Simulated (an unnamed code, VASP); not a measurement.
# The cost of calculations on LiPtF6

The system is a crystal of composition LiPtF6. A run at the r²SCAN+U level (8 atoms, 5×5×5 k mesh) took 5.8 min in VASP, with 1 MPI rank on an Intel Xeon 6975P-C (Granite Rapids).

Starting cell: 8 atoms, space group R-3, edges of 5.489 Å, angles of 56.6°, 13.48 Å³ per atom. Relaxation of cell and atoms, run with the unnamed code. Further output: populations. Settings: plane waves to 420 eV with PAW; a 9×9×9 k mesh; spin-polarised; PBE-D3(BJ). Result: relaxed volume 12.52 Å³/atom, no gap, net moment 1.00 μB.

Another cell: 8 atoms, space group R-3, edges of 5.035, 5.035 and 5.372 Å, angles of 62.1°, 90° and 60°, 12.40 Å³ per atom. Single point with forces and stress, computed with VASP 6.6.1. Settings: plane waves to 830 eV with PAW (F, Li_sv, Pt); a 5×5×5 k mesh; no spin polarisation. r²SCAN+U (U = 5 eV on Pt) took 5.8 min with 1 MPI rank on an Intel Xeon 6975P-C (Granite Rapids). Result: no gap, pressure 3.5 GPa, largest force 0.880 eV/Å.

The forces show that the atoms are well away from equilibrium. The time of r²SCAN+U includes a first step with PBE, which took 93 s.

Each step of the r²SCAN+U run was launched with `mpirun -np 1 vasp_std > vasp.out`.

Each time is the wall time of a single run on a shared host, where other jobs can slow it. The unnamed code was a development build of December 2026. Results belong to these settings; their convergence is not shown here.
